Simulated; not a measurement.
# CH4BrGa at 12 levels of theory: results, times and hardware

CH4BrGa has 7 atoms, and is taken here as neutral and with spin multiplicity 1. A run at the CCSD(T)/def2-TZVPP level (183 basis functions) took 60 s, on 4 threads of an Arm Neoverse V1. Every run below took under five minutes.

Neighbour distances: Ga–Br 2.31 Å, Ga–C 1.95 Å, Ga–H 1.56 Å, C–H 1.09 Å. The geometry need not be a minimum. Single points, computed with an electronic-structure code. Each run used 4 threads of an Arm Neoverse V1.

| Method | Basis | Energy (hartree) | Correlation energy (hartree) | HOMO–LUMO gap (eV) | Wall time | Notes |
| --- | --- | --- | --- | --- | --- | --- |
| LDA | def2-TZVPP (183 functions) | −4532.60848 | – | – | 0.90 s |  |
| PBE-D4 | def2-TZVPP (183 functions) | −4538.85696 | – | – | 1.4 s |  |
| B97M-V | def2-TZVPP (183 functions) | −4538.76462 | – | – | 7.5 s |  |
| r²SCAN-D4 | def2-TZVPP (183 functions) | −4539.54437 | – | – | 3.4 s |  |
| HF | STO-3G (45 functions) | −4485.34038 | – | – | 0.20 s |  |
| B3LYP-D4 | def2-TZVPP (183 functions) | −4539.68652 | – | – | 2.4 s |  |
| PBE0-D4 | def2-TZVPP (183 functions) | −4538.99631 | – | 6.35 | 2.6 s |  |
| ωB97M-V | def2-TZVPP (183 functions) | −4539.31592 | – | – | 6.5 s |  |
| PBE-QIDH | def2-TZVPP (183 functions) | −4538.34285 | – | – | 3.7 s | 19 frozen orbitals |
| MP2 | def2-QZVPP (355 functions) | −4537.29031 | −1.25876 | – | 13 s | 19 frozen orbitals |
| RPA@PBE | def2-TZVPP (183 functions) | −4536.95875 | −1.07258 | – | 3.1 s | 19 frozen orbitals |
| CCSD(T) | def2-TZVPP (183 functions) | −4536.66683 | −0.72678 | – | 60 s | 19 frozen orbitals |

At the same numerical settings on the same kind of machine, PBE-QIDH/def2-TZVPP took about 2.6 times as long as PBE-D4/def2-TZVPP, RPA@PBE/def2-TZVPP about 2.1 times and CCSD(T)/def2-TZVPP about 41 times. No ratio to PBE-D4/def2-TZVPP is drawn for MP2/def2-QZVPP, since the runs differ in settings.

The CCSD(T)/def2-TZVPP run was launched with `dft run in.yaml --threads 4 --pin off --events-out ev --progress --plain --max-ram 9574MiB`.

Times are wall-clock times, each measured once on a host shared with other jobs, which makes it rough. The program was a development build of December 2026, and later builds may differ in speed. Unless noted, its times include a search for a lower state from other starts. The results hold for the settings shown, and need not be converged.
